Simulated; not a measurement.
The cost of calculations on C4H2ClF3N2

C4H2ClF3N2 (SMILES FC(F)(F)n1nccc1Cl) has 12 atoms, and is taken here as neutral and with spin multiplicity 1. A run at the r²SCAN-D4/def2-SVP level (154 basis functions) took 7.8 s, on 2 threads of an Intel Xeon at 2.5 GHz (Skylake/Cascade Lake). Every run below took under ten seconds.

Neighbour distances include: C–Cl 1.69 Å, C–F 1.32 to 1.34 Å, N–N 1.34 Å, C–N 1.31 to 1.41 Å. Single points, computed with an electronic-structure code. Each run used 2 threads of an Intel Xeon at 2.5 GHz (Skylake/Cascade Lake).

Method     Basis                     Energy (hartree)  HOMO–LUMO gap (eV)  Wall time  Notes
r²SCAN-D4  def2-SVP (154 functions)  −1021.97837       5.27                7.8 s      no search from other starts
HF         STO-3G (56 functions)     −1006.92505       –                   1.5 s

No cost ratio is given, since the runs differ in settings.

The r²SCAN-D4/def2-SVP run was launched with:
    dft run input.yaml --threads 2 --pin off --max-ram 5220MiB --events-out events.jsonl --progress --plain --runs-dir runs

Each time is the wall time of a single run on a host shared with other jobs, which makes it rough. The program was a development build of December 2026, and later builds may differ in speed. Unless noted, its times include a search for a lower state from other starts. The results hold for the settings shown, and need not be converged.
